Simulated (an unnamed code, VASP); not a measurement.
# What r²SCAN cost for MgCu14

The system is a slab of composition MgCu14. A relaxation of the atoms at the r²SCAN level (15 atoms, 9×9×1 k mesh) took 97 s in the unnamed code, on 4 threads of an Intel Xeon 6975P-C (Granite Rapids).

Starting cell: 15 atoms, edges of 4.383, 4.383 and 20.265 Å, angles of 90°, 90° and 120°. Relaxation of the atoms, run with the unnamed code. Further output: fields on a grid. Settings: plane waves to 500 eV with PAW (an earlier set); a 9×9×1 k mesh; no spin polarisation. r²SCAN took 97 s on 4 threads of an Intel Xeon 6975P-C (Granite Rapids). Result: no gap.

Another structure of this composition, at the start: 15 atoms, edges of 4.444, 4.444 and 20.380 Å, angles of 90°, 90° and 120°. Relaxation of the atoms, run with VASP 6.6.1. Settings: plane waves to 520 eV with PAW (Cu, Mg); a 9×9×1 k mesh; no spin polarisation; PBE. Result: no gap.

The r²SCAN run was launched with `dft run input.yaml --threads 4 --pin off --max-ram 10240MiB --backend cpu --events-out ev --progress --plain --runs-dir out`.

Times are wall-clock times, each measured once on a shared host, where other jobs can slow it. The times of the unnamed code are those of a development build of December 2026. The results hold for the settings shown, and need not be converged.
